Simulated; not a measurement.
# The cost of calculations on SiPNH

SiPNH has 4 atoms, and is taken here as neutral and with spin multiplicity 6, which need not be its ground state. A run at the CCSDT(Q)/cc-pVTZ level (112 basis functions) took 54 s, on one NVIDIA H100 GPU and 2 threads of an AMD EPYC 7R13 (Zen 3). Every run below took under a minute.

Neighbour distances: Si–P 2.15 Å, Si–N 1.68 Å, Si–H 1.49 Å. Single points, computed with an electronic-structure code.

| Method | Basis | Energy (hartree) | Correlation energy (hartree) | Wall time | Hardware | Notes |
| --- | --- | --- | --- | --- | --- | --- |
| BLYP | cc-pVTZ (112 functions) | −685.95057 | – | 5.5 s | 1 × NVIDIA H100 + 2 threads, AMD EPYC 7R13 (Zen 3) | unrestricted |
| PBE | cc-pVTZ (112 functions) | −685.59403 | – | 4.5 s | 1 × NVIDIA H100 + 2 threads, AMD EPYC 7R13 (Zen 3) | unrestricted |
| r²SCAN | cc-pVTZ (112 functions) | −685.89144 | – | 5.5 s | 1 × NVIDIA H100 + 2 threads, AMD EPYC 7R13 (Zen 3) | unrestricted |
| HF | cc-pVTZ (112 functions) | −684.57406 | – | 9.0 s | 1 thread, AMD EPYC 7R13 (Zen 3) | unrestricted |
| B3LYP | cc-pVTZ (112 functions) | −686.00037 | – | 3.6 s | 1 × NVIDIA H100 + 2 threads, AMD EPYC 7R13 (Zen 3) | unrestricted |
| PBE0 | cc-pVTZ (112 functions) | −685.65666 | – | 3.8 s | 1 × NVIDIA H100 + 2 threads, AMD EPYC 7R13 (Zen 3) | unrestricted |
| ωB97M-V | cc-pVTZ (112 functions) | −685.90199 | – | 4.6 s | 1 × NVIDIA H100 + 2 threads, AMD EPYC 7R13 (Zen 3) | unrestricted |
| B2PLYP | cc-pVTZ (112 functions) | −685.67753 | – | 6.5 s | 1 × NVIDIA H100 + 2 threads, AMD EPYC 7R13 (Zen 3) | 11 frozen orbitals; unrestricted |
| MP2 | cc-pVDZ (55 functions) | −684.77089 | −0.25671 | 26 s | 1 thread, Intel Xeon at 2.5 GHz | 11 frozen orbitals; restricted open-shell |
| RPA@PBE | cc-pVTZ (112 functions) | −685.16283 | −0.63528 | 7.5 s | 1 × NVIDIA H100 + 2 threads, AMD EPYC 7R13 (Zen 3) | 11 frozen orbitals; unrestricted |
| CCSD(T) | cc-pVTZ (112 functions) | −684.95404 | −0.37997 | 12 s | 1 × NVIDIA H100 + 2 threads, AMD EPYC 7R13 (Zen 3) | 11 frozen orbitals; unrestricted |
| CCSDT(Q) | cc-pVTZ (112 functions) | −684.95739 | −0.38331 | 54 s | 1 × NVIDIA H100 + 2 threads, AMD EPYC 7R13 (Zen 3) | 11 frozen orbitals; unrestricted |

No ratio to PBE/cc-pVTZ is drawn for the higher levels, because of different hardware or settings or searches for a lower state. CCSDT(Q)/cc-pVTZ lies 3.35 millihartree below CCSD(T)/cc-pVTZ. A busy host probably lengthened several of these runs.

The CCSDT(Q)/cc-pVTZ run was launched with `dft run in.yaml --threads 2 --pin off --events-out ev --progress --plain --max-ram 24576MiB --backend cuda --devices 0, --max-vram 18GiB`.

Times are wall-clock times, each measured once on a shared host, where other jobs can slow it. Other jobs may have used the GPU too. The program was a development build of December 2026, and later builds may differ in speed. Unless noted, its times include a search for a lower state from other starts. The results hold for the settings shown, and need not be converged.
